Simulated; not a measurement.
# C4H10Cl3NSi at 11 levels of theory: results, times and hardware

C4H10Cl3NSi (SMILES CC(C)(C)N[Si](Cl)(Cl)Cl) has 19 atoms, and is taken here as neutral and with spin multiplicity 1. A run at the CCSD(T)/def2-TZVPP level (463 basis functions) needed 24 s, on one NVIDIA H100 GPU and 4 threads of an AMD EPYC 7R13 (Zen 3).

Neighbour distances include: Si–Cl 2.04 to 2.05 Å, Si–N 1.68 Å, C–N 1.47 Å, C–C 1.52 to 1.53 Å. Single points, computed with an electronic-structure code. Each one ran with one NVIDIA H100 GPU and 4 threads of an AMD EPYC 7R13 (Zen 3).

| Method | Basis | Energy (hartree) | Correlation energy (hartree) | HOMO–LUMO gap (eV) | Dipole (D) | Wall time | Notes |
| --- | --- | --- | --- | --- | --- | --- | --- |
| BLYP-D4 | def2-TZVPP (463 functions) | −1883.54171 | – | 5.45 | – | 7.0 s |  |
| revPBE-D4 | def2-TZVPP (463 functions) | −1883.30192 | – | 5.53 | – | 12 s |  |
| B97M-V | def2-TZVPP (463 functions) | −1883.20602 | – | 6.28 | – | 12 s |  |
| r²SCAN-D4 | def2-TZVPP (463 functions) | −1883.39789 | – | 6.19 | 2.92 | 14 s | also forces |
| HSE06-D4 | def2-TZVPP (463 functions) | −1882.77731 | – | 7.08 | – | 14 s |  |
| PBE0-D4 | def2-TZVPP (463 functions) | −1882.82099 | – | 7.86 | – | 10 s |  |
| ωB97X-V | def2-TZVPP (463 functions) | −1883.32952 | – | 12.33 | – | 12 s |  |
| B2PLYP | def2-TZVPP (463 functions) | −1882.92740 | – | – | – | 11 s | 25 frozen orbitals |
| MP2 | def2-QZVPP (865 functions) | −1881.29435 | −1.72641 | – | – | 11 s | 25 frozen orbitals |
| RPA@PBE | def2-TZVPP (463 functions) | −1882.03183 | −2.62050 | – | – | 14 s | 25 frozen orbitals |
| CCSD(T) | def2-TZVPP (463 functions) | −1881.27234 | −1.76142 | – | – | 24 s | 25 frozen orbitals |

No ratio to BLYP-D4/def2-TZVPP is drawn for the higher levels, because of different settings or a GPU on a shared host. A busy host probably lengthened several of these runs.

The CCSD(T)/def2-TZVPP run was launched with `dft run in.yaml --threads 4 --pin off --events-out ev --progress --plain --max-ram 66560MiB --backend cuda --devices 0, --max-vram 37GiB`.

Each time is the wall time of a single run on a shared host, where other jobs can slow it. Other jobs may have used the GPU too. The program was a development build of December 2026, and later builds may differ in speed. Unless noted, its times include a search for a lower state from other starts. Results belong to these settings; their convergence is not shown here.
